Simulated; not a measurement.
Timings for C13H9N: LDA, CCSD(T) and more

C13H9N (SMILES c1ccc2nc3ccccc3cc2c1) has 23 atoms, and is taken here as neutral and with spin multiplicity 1. A run at the CCSD(T)/def2-TZVPP level (560 basis functions) finished in 3.6 min, on one NVIDIA H100 GPU and 4 threads of an AMD EPYC 7R13 (Zen 3). Every run below took under five minutes.

Neighbour distances: C–N 1.33 Å, C–C 1.36 to 1.43 Å, C–H 1.08 to 1.09 Å. Single points, run with an electronic-structure code. Each run used one NVIDIA H100 GPU and 4 threads of an AMD EPYC 7R13 (Zen 3).

Method        Basis                        Energy (hartree)  Correlation energy (hartree)  HOMO–LUMO gap (eV)  Dipole (D)  Wall time  Notes
LDA           def2-TZVPP (560 functions)   −550.75351        –                             2.46                –           2.5 s
revPBE-D4     def2-TZVPP (560 functions)   −555.71166        –                             2.49                –           4.0 s
B97M-V        def2-TZVPP (560 functions)   −555.80522        –                             2.71                –           3.8 s
r²SCAN-D4     def2-TZVPP (560 functions)   −555.46230        –                             2.67                1.86        3.5 s      also forces
CAM-B3LYP-D4  def2-TZVPP (560 functions)   −555.48196        –                             6.04                –           2.6 s
HSE06-D4      def2-TZVPP (560 functions)   −555.10179        –                             3.29                –           3.8 s
PBE0-D4       def2-TZVPP (560 functions)   −555.13357        –                             4.02                –           2.9 s
PBE-QIDH      def2-TZVPP (560 functions)   −555.01048        –                             –                   –           6.0 s      14 frozen orbitals
MP2           def2-QZVPP (1068 functions)  −554.55965        −2.35406                      –                   –           19 s       14 frozen orbitals
RPA@PBE       def2-TZVPP (560 functions)   −555.50318        −3.44051                      –                   –           9.5 s      14 frozen orbitals
CCSD(T)       def2-TZVPP (560 functions)   −554.54580        −2.36229                      –                   –           3.6 min    14 frozen orbitals

No ratio to LDA/def2-TZVPP is drawn for the higher levels, because of different settings or a GPU on a shared host.

The CCSD(T)/def2-TZVPP run was launched with:
    dft run in.yaml --threads 4 --pin off --events-out ev --progress --plain --max-ram 46080MiB --backend cuda --devices 0, --max-vram 37GiB

Each time is the wall time of a single run on a host shared with other jobs, which makes it rough. Other jobs may have used the GPU too. The times of the program are those of a development build of December 2026. Unless noted, its times include a search for a lower state from other starts. Results belong to these settings; their convergence is not shown here.
